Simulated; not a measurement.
# How long does HSE06 take for GaN?

The system is a periodic cell of composition GaN. A run at the HSE06 level (96 atoms, 1×1×1 k mesh) took 53 s, on one NVIDIA GB300 GPU and 8 threads of an Arm Neoverse V2.

Cell: 96 atoms, space group P1, edges of 9.548, 11.025 and 10.371 Å, angles of 90°, 11.37 Å³ per atom. Single points with forces, populations and analysis of states, run with an electronic-structure code. Settings: plane waves to 420 eV with PAW; a 1×1×1 k mesh; no spin polarisation. Hardware for each run: one NVIDIA GB300 GPU and 8 threads of an Arm Neoverse V2.

| Method | Gap (eV) | Largest force (eV/Å) | Wall time | Notes |
| --- | --- | --- | --- | --- |
| PBEsol | 1.76 | 3.335 | 4.1 s | also stress |
| HSE06 | 3.11 | 3.580 | 53 s |  |

No cost ratio is given, since the runs differ in settings. From PBEsol to HSE06 the gap goes from 1.76 to 3.11 eV. The forces show that the atoms are well away from equilibrium.

The HSE06 run was launched with `dft run in.yaml --threads 8 --pin off --max-ram 118750MiB --runs-dir r --events-out ev --progress --plain --backend cuda --devices 0,`.

Times are wall-clock times, each measured once on a shared host, where other jobs can slow it. Other jobs may have used the GPU too. The program was a development build of December 2026, and later builds may differ in speed. Gaps are read on the k mesh, which can miss the band edges. Results belong to these settings; their convergence is not shown here.
